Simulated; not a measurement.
# Timings for W3Si: PBE, RPA@PBE and more

W3Si has 4 atoms, and is taken here as neutral and with spin multiplicity 5, which need not be its ground state. A run at the RPA@PBE/def2-TZVP level (157 basis functions) finished in 10 s, on 4 threads of an Arm Neoverse V2, building on an earlier run. Every run below took under a minute.

Neighbour distances: W–W 2.39 Å, W–Si 2.52 Å. Single points, computed with an electronic-structure code. Settings: def2-TZVP (157 functions); unrestricted; no search from other starts; core potential; started from an earlier run. Each run used 4 threads of an Arm Neoverse V2.

| Method | Energy (hartree) | Correlation energy (hartree) | Wall time | Notes |
| --- | --- | --- | --- | --- |
| LDA | −489.18365 | – | 6.5 s |  |
| PBE-D4 | −490.62950 | – | 9.0 s |  |
| r²SCAN-D4 | −490.69070 | – | 44 s |  |
| HF | −487.83773 | – | 10 s |  |
| HSE06-D4 | −490.44230 | – | 19 s |  |
| LC-ωPBE | −490.41738 | – | 45 s |  |
| PBE0-D4 | −490.44644 | – | 18 s |  |
| RPA@PBE | −489.51769 | −1.82998 | 10 s | 5 frozen orbitals |

No ratio to PBE-D4 is drawn for the higher levels, because of a start from an earlier run. ⟨S²⟩ of the unrestricted determinant reaches 8.16, against 6.00 for a pure spin state.

The RPA@PBE run was launched with `dft run in.yaml --threads 4 --pin off --events-out ev --progress --plain --max-ram 3916MiB`.

Each time is the wall time of a single run on a host shared with other jobs, which makes it rough. The times of the program are those of a development build of December 2026. The results hold for the settings shown, and need not be converged.
